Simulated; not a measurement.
# Timings for VH4: PBE, RPA@PBE and more

VH4 has 5 atoms, and is taken here with a charge of +1 and with spin multiplicity 3, which need not be its ground state. A run at the RPA@PBE/def2-SVP level (51 basis functions) needed 24 s, on 1 thread of an Arm Neoverse V2. Every run below took under five minutes.

Neighbour distances: V–H 1.72 Å. Single points, run with an electronic-structure code. Settings: def2-SVP (51 functions). Each run used 1 thread of an Arm Neoverse V2.

| Method | Energy (hartree) | Correlation energy (hartree) | Wall time | Notes |
| --- | --- | --- | --- | --- |
| PBE | −945.49146 | – | 25 s | unrestricted |
| r²SCAN | −945.68299 | – | 53 s | unrestricted |
| HF | −944.55659 | – | 11 s | unrestricted |
| B3LYP | −945.73588 | – | 39 s | unrestricted |
| PBE0 | −945.48158 | – | 38 s | unrestricted |
| ωB97M-V | −945.60387 | – | 3.0 min | unrestricted |
| B2PLYP | −945.40182 | – | 85 s | 9 frozen orbitals; unrestricted |
| MP2 | −944.81327 | −0.32972 | 8.0 s | 5 frozen orbitals; restricted open-shell |
| RPA@PBE | −944.83046 | −0.41761 | 24 s | 9 frozen orbitals; unrestricted |

No ratio to PBE is drawn for the higher levels, because of different settings or searches for a lower state. ⟨S²⟩ of the unrestricted determinant reaches 3.53, against 2.00 for a pure spin state.

The RPA@PBE run was launched with `dft run in.yaml --threads 1 --pin off --events-out ev --progress --plain --max-ram 2393MiB`.

Times are wall-clock times, each measured once on a shared host, where other jobs can slow it. The program was a development build of December 2026, and later builds may differ in speed. Unless noted, its times include a search for a lower state from other starts. Results belong to these settings; their convergence is not shown here.
